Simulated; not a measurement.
# FeCl3: results and run times by method

FeCl3 has 4 atoms, and is taken here with a charge of +1 and with spin multiplicity 5, which need not be its ground state. A run at the CCSD(T)/def2-TZVP level (156 basis functions) finished in 2.6 min, on 4 threads of an Arm Neoverse V1, building on an earlier run. Every run below took under five minutes.

Neighbour distances: Fe–Cl 2.14 Å. Single points, run with an electronic-structure code. Settings: def2-TZVP (156 functions); unrestricted; no search from other starts; started from an earlier run. Hardware for each run: 4 threads of an Arm Neoverse V1.

| Method | Energy (hartree) | Correlation energy (hartree) | Wall time | Notes |
| --- | --- | --- | --- | --- |
| PBE-D4 | −2643.34669 | – | 15 s |  |
| r²SCAN-D4 | −2644.01918 | – | 40 s |  |
| PBE0-D4 | −2643.41326 | – | 9.0 s |  |
| CCSD(T) | −2641.77535 | −1.05060 | 2.6 min | 20 frozen orbitals |

No ratio to PBE-D4 is drawn for r²SCAN-D4, PBE0-D4 or CCSD(T), because of different settings or a start from an earlier run. ⟨S²⟩ of the unrestricted determinant reaches 7.01, against 6.00 for a pure spin state. The T1 diagnostic reaches 0.059, so coupled cluster is less dependable here than usual.

The CCSD(T) run was launched with `dft run in.yaml --threads 4 --pin off --events-out ev --progress --plain --max-ram 3916MiB`.

Each time is the wall time of a single run on a shared host, where other jobs can slow it. The times of the program are those of a development build of December 2026. Results belong to these settings; their convergence is not shown here.
